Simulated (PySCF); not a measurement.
# The cost of calculations on C2H15N3Si4

C2H15N3Si4 (SMILES C[Si]1(C)N[SiH2]N[SiH]([SiH3])N1) has 24 atoms, and is taken here as neutral and with spin multiplicity 1. An NMR calculation at the B97-2/pcSseg-1 level (256 basis functions) took 61 s in PySCF, on 1 thread of an Arm Neoverse V1. Every run below took under five minutes.

Neighbour distances include: Si–Si 2.31 Å, Si–N 1.72 to 1.74 Å, Si–C 1.90 to 1.91 Å, Si–H 1.47 to 1.48 Å. NMR calculation, computed with PySCF 2.14.0 (with in-house routines). Settings: pcSseg-1 (256 functions); density fitting; continuum solvent, water. B97-2 took 61 s on 1 thread of an Arm Neoverse V1. Result: mean C shielding 182.4 ppm, mean H shielding 29.96 ppm, HOMO–LUMO gap 6.67 eV.

Another geometry was used too. Neighbour distances include: Si–Si 2.33 Å, Si–N 1.74 to 1.76 Å, Si–C 1.92 Å, Si–H 1.45 to 1.47 Å. NMR calculation, run with PySCF 2.14.0 (with in-house routines). Settings: cc-pVDZ (217 functions); density fitting. OPBE took 77 s on 1 thread of an Arm Neoverse V1. Result: mean C shielding 190.6 ppm, mean H shielding 29.90 ppm, HOMO–LUMO gap 4.67 eV.

Each time is the wall time of a single run on a shared host, where other jobs can slow it. The results hold for the settings shown, and need not be converged.
